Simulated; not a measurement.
# How long does PBE0 take for C12H8BrI?

C12H8BrI has 22 atoms, and is taken here with a charge of −1 and with spin multiplicity 2. A run at the PBE0-D4/def2-SVP level (266 basis functions) took 8.0 s, on 4 threads of an AMD EPYC 9R45 (Zen 5), building on an earlier run. Every run below took under ten seconds.

Neighbour distances: C–Br 1.93 Å, C–C 1.40 to 1.49 Å, C–H 1.10 Å. No bond of normal length joins C12H8Br and I, which come within 2.81 Å. Single points, computed with an electronic-structure code. Settings: def2-SVP (266 functions); unrestricted; no search from other starts; core potential; started from an earlier run. Each run used 4 threads of an AMD EPYC 9R45 (Zen 5).
- PBE-D4: 3.7 s; energy −3332.37489 hartree
- PBE0-D4: 8.0 s; energy −3332.52582 hartree

No cost ratio is given, because of a start from an earlier run. The highest filled level lies above zero in at least one run, where the extra charge is then held only by the finite basis.

The PBE0-D4 run was launched with `dft run in.yaml --threads 4 --pin off --events-out ev --progress --plain --max-ram 6963MiB`.

Times are wall-clock times, each measured once on a host shared with other jobs, which makes it rough. The times of the program are those of a development build of December 2026. The results hold for the settings shown, and need not be converged.
